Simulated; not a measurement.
What PBE and RPA@PBE cost for C2Hf2

C2Hf2 has 4 atoms, and is taken here as neutral and with spin multiplicity 3, which need not be its ground state. A run at the RPA@PBE/def2-TZVP level (142 basis functions) needed 9.0 s, on 4 threads of an Arm Neoverse N1, building on an earlier run. Every run below took under a minute.

Neighbour distances: Hf–Hf 3.91 Å, Hf–C 2.06 to 2.10 Å, C–C 1.42 Å. Single points, run with an electronic-structure code. Settings: def2-TZVP (142 functions); unrestricted; no search from other starts; core potential; started from an earlier run. Each run used 4 threads of an Arm Neoverse N1.

Method     Energy (hartree)  Correlation energy (hartree)  Wall time  Notes
PBE-D4     −171.99709        –                             6.5 s
r²SCAN-D4  −172.03654        –                             26 s
HF         −170.49753        –                             7.0 s
B3LYP-D4   −172.07168        –                             15 s
HSE06-D4   −171.91230        –                             10 s
PBE0-D4    −171.91737        –                             15 s
RPA@PBE    −171.66957        −1.26412                      9.0 s      2 frozen orbitals

No ratio to PBE-D4 is drawn for the higher levels, because of a start from an earlier run. ⟨S²⟩ of the unrestricted determinant reaches 2.68, against 2.00 for a pure spin state.

The RPA@PBE run was launched with:
    dft run in.yaml --threads 4 --pin off --events-out ev --progress --plain --max-ram 3916MiB

Times are wall-clock times, each measured once on a shared host, where other jobs can slow it. The times of the program are those of a development build of December 2026. Results belong to these settings; their convergence is not shown here.
